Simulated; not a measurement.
# What HF and r²SCAN cost for CH10AlBSi2

CH10AlBSi2 (SMILES BC[SiH]([AlH2])[SiH3]) has 15 atoms, and is taken here as neutral and with spin multiplicity 1. A run at the r²SCAN-D4/def2-SVP level (132 basis functions) took 3.6 s, on 2 threads of an Arm Neoverse V2. Every run below took under ten seconds.

Neighbour distances include: Si–Si 2.34 Å, Al–Si 2.44 Å, Si–C 2.01 Å, B–C 1.51 Å. Single points, run with an electronic-structure code. Hardware for each run: 2 threads of an Arm Neoverse V2.

| Method | Basis | Energy (hartree) | Wall time | Notes |
| --- | --- | --- | --- | --- |
| r²SCAN-D4 | def2-SVP (132 functions) | −889.89777 | 3.6 s | no search from other starts |
| HF | STO-3G (47 functions) | −877.79680 | 0.24 s |  |

No cost ratio is given, since the runs differ in settings.

The r²SCAN-D4/def2-SVP run was launched with `dft run input.yaml --threads 2 --pin off --max-ram 4350MiB --events-out events.jsonl --progress --plain --runs-dir runs`.

Times are wall-clock times, each measured once on a shared host, where other jobs can slow it. The times of the program are those of a development build of December 2026. Unless noted, its times include a search for a lower state from other starts. Results belong to these settings; their convergence is not shown here.
